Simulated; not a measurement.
# C8H14ClNOTi: results and run times by method

C8H14ClNOTi has 26 atoms, and is taken here as neutral and with spin multiplicity 3, which need not be its ground state. A run at the ωB97X/cc-pVDZ level (271 basis functions) finished in 5.5 s, on one NVIDIA H100 GPU and 11 threads of an AMD EPYC 7R13 (Zen 3). Every run below took under a minute.

Neighbour distances include: Ti–Cl 2.24 Å, Ti–O 1.71 Å, Ti–N 1.90 Å, Ti–C 2.37 to 2.93 Å. The geometry need not be a minimum. Single point with forces, computed with an electronic-structure code. Settings: cc-pVDZ (271 functions); unrestricted; no search from other starts. ωB97X took 5.5 s on one NVIDIA H100 GPU and 11 threads of an AMD EPYC 7R13 (Zen 3). Result: energy −1752.87155 hartree, dipole 6.66 D.

Another geometry was used too. Neighbour distances include: Ti–Cl 2.19 Å, Ti–O 1.70 Å, Ti–N 1.81 Å, Ti–C 2.27 to 2.95 Å. The geometry need not be a minimum. Single point with forces, run with an electronic-structure code. Settings: cc-pVTZ (598 functions); unrestricted. revPBE-D3(BJ)-ATM took 14 s on one NVIDIA H100 GPU and 11 threads of an AMD EPYC 7R13 (Zen 3). Result: energy −1752.83335 hartree, dipole 4.36 D.

The ωB97X/cc-pVDZ run was launched with `dft run in.yaml --threads 11 --pin off --events-out ev --progress --plain --max-ram 110592MiB --backend cuda --devices 0, --max-vram 75GiB`.

Times are wall-clock times, each measured once on a shared host, where other jobs can slow it. The times of the program are those of a development build of December 2026. Unless noted, its times include a search for a lower state from other starts. The results hold for the settings shown, and need not be converged.
